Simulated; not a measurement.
# C4H14AsNSi at 11 levels of theory: results, times and hardware

C4H14AsNSi (SMILES CC[As]([SiH3])N(C)C) has 21 atoms, and is taken here as neutral and with spin multiplicity 1. A run at the CCSD(T)/def2-TZVPP level (441 basis functions) finished in 28 s, on one NVIDIA H100 GPU and 4 threads of an AMD EPYC 7R13 (Zen 3). Every run below took under a minute.

Neighbour distances include: Si–As 2.39 Å, As–N 1.86 Å, C–As 1.97 Å, C–N 1.44 to 1.45 Å. Single points, computed with an electronic-structure code. Each one ran with one NVIDIA H100 GPU and 4 threads of an AMD EPYC 7R13 (Zen 3).

| Method | Basis | Energy (hartree) | Correlation energy (hartree) | HOMO–LUMO gap (eV) | Dipole (D) | Wall time | Notes |
| --- | --- | --- | --- | --- | --- | --- | --- |
| BLYP-D4 | def2-TZVPP (441 functions) | −2741.00887 | – | 4.18 | – | 3.2 s |  |
| revPBE-D4 | def2-TZVPP (441 functions) | −2740.79968 | – | 4.20 | – | 2.7 s |  |
| B97M-V | def2-TZVPP (441 functions) | −2740.56068 | – | 4.68 | – | 5.5 s |  |
| r²SCAN-D4 | def2-TZVPP (441 functions) | −2740.88664 | – | 4.58 | 0.98 | 4.0 s | also forces |
| HSE06-D4 | def2-TZVPP (441 functions) | −2740.39055 | – | 5.46 | – | 2.8 s |  |
| PBE0-D4 | def2-TZVPP (441 functions) | −2740.40999 | – | 6.23 | – | 3.8 s |  |
| ωB97X-V | def2-TZVPP (441 functions) | −2740.74121 | – | 10.54 | – | 3.9 s |  |
| B2PLYP | def2-TZVPP (441 functions) | −2740.35247 | – | – | – | 3.1 s | 19 frozen orbitals |
| MP2 | def2-QZVPP (864 functions) | −2739.01843 | −1.67861 | – | – | 11 s | 19 frozen orbitals |
| RPA@PBE | def2-TZVPP (441 functions) | −2739.40440 | −2.22206 | – | – | 3.7 s | 19 frozen orbitals |
| CCSD(T) | def2-TZVPP (441 functions) | −2738.73380 | −1.45825 | – | – | 28 s | 19 frozen orbitals |

No ratio to BLYP-D4/def2-TZVPP is drawn for the higher levels, because of different settings or a GPU on a shared host.

The CCSD(T)/def2-TZVPP run was launched with `dft run in.yaml --threads 4 --pin off --events-out ev --progress --plain --max-ram 41984MiB --backend cuda --devices 0, --max-vram 37GiB`.

Times are wall-clock times, each measured once on a host shared with other jobs, which makes it rough. Other jobs may have used the GPU too. The times of the program are those of a development build of December 2026. Unless noted, its times include a search for a lower state from other starts. Results belong to these settings; their convergence is not shown here.
